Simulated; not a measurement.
AlH2SeF at 7 levels of theory: results, times and hardware

AlH2SeF has 5 atoms, and is taken here with a charge of +1 and with spin multiplicity 2. A run at the CCSD(T)/def2-QZVPP level (276 basis functions) took 21 s, on one NVIDIA H100 GPU and 2 threads of an AMD EPYC 7R13 (Zen 3). Every run below took under a minute.

Neighbour distances: Al–Se 2.30 Å, Al–F 1.65 Å, Se–H 1.47 Å, Al–H 1.57 Å. Single points, computed with an electronic-structure code. Settings: unrestricted.

Method     Basis                       Energy (hartree)  Correlation energy (hartree)  Wall time  Hardware                                            Notes
PBE-D4     def2-TZVPP (149 functions)  −2744.23714       –                             8.1 s      2 threads, AMD EPYC 7R13 (Zen 3)
r²SCAN-D4  def2-TZVPP (149 functions)  −2744.75171       –                             9.5 s      2 threads, AMD EPYC 7R13 (Zen 3)
B3LYP-D4   def2-TZVPP (149 functions)  −2744.89514       –                             5.5 s      2 threads, AMD EPYC 7R13 (Zen 3)
PBE0-D4    def2-TZVPP (149 functions)  −2744.33672       –                             4.2 s      2 threads, AMD EPYC 7R13 (Zen 3)
ωB97M-V    def2-TZVPP (149 functions)  −2744.65322       –                             11 s       2 threads, AMD EPYC 7R13 (Zen 3)
B2PLYP     def2-TZVPP (149 functions)  −2744.28580       –                             6.5 s      2 threads, AMD EPYC 7R13 (Zen 3)                    15 frozen orbitals
CCSD(T)    def2-TZVPP (149 functions)  −2742.81353       −0.60117                      4.6 s      1 × NVIDIA H100 + 2 threads, AMD EPYC 7R13 (Zen 3)  15 frozen orbitals
CCSD(T)    def2-QZVPP (276 functions)  −2743.18491       −0.91245                      21 s       1 × NVIDIA H100 + 2 threads, AMD EPYC 7R13 (Zen 3)  15 frozen orbitals

No ratio to PBE-D4/def2-TZVPP is drawn for the higher levels, because of different hardware or settings or searches for a lower state.

The CCSD(T)/def2-QZVPP run was launched with:
    dft run in.yaml --threads 2 --pin off --events-out ev --progress --plain --max-ram 22528MiB --backend cuda --devices 0, --max-vram 18GiB

Each time is the wall time of a single run on a host shared with other jobs, which makes it rough. Other jobs may have used the GPU too. The program was a development build of December 2026, and later builds may differ in speed. Unless noted, its times include a search for a lower state from other starts. The results hold for the settings shown, and need not be converged.
